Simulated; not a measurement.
# Timings for C7B: PBE, PBE0 and more

C7B has 8 atoms, and is taken here as neutral and with spin multiplicity 2. A run at the PBE0-D4/def2-TZVP level (248 basis functions) needed 17 s, on 4 threads of an Arm Neoverse V2, building on an earlier run.

Neighbour distances: C–C 1.27 to 1.88 Å, B–C 1.54 to 2.00 Å. Single points, computed with an electronic-structure code. Settings: def2-TZVP (248 functions); unrestricted; no search from other starts; started from an earlier run. Each run used 4 threads of an Arm Neoverse V2.

| Method | Energy (hartree) | Dipole (D) | Wall time | Notes |
| --- | --- | --- | --- | --- |
| LDA | −288.52120 | – | 2.5 s |  |
| PBE-D4 | −290.86932 | 0.71 | 5.5 s | also forces |
| r²SCAN-D4 | −291.05096 | – | 25 s |  |
| HF | −289.40096 | – | 10 s |  |
| PBE0-D4 | −290.85319 | – | 17 s |  |

No ratio to PBE-D4 is drawn for r²SCAN-D4 or PBE0-D4, since the runs differ in settings. ⟨S²⟩ of the unrestricted determinant reaches 3.21, against 0.75 for a pure spin state.

The PBE0-D4 run was launched with `dft run in.yaml --threads 4 --pin off --events-out ev --progress --plain --max-ram 4787MiB`.

Each time is the wall time of a single run on a host shared with other jobs, which makes it rough. The times of the program are those of a development build of December 2026. Results belong to these settings; their convergence is not shown here.
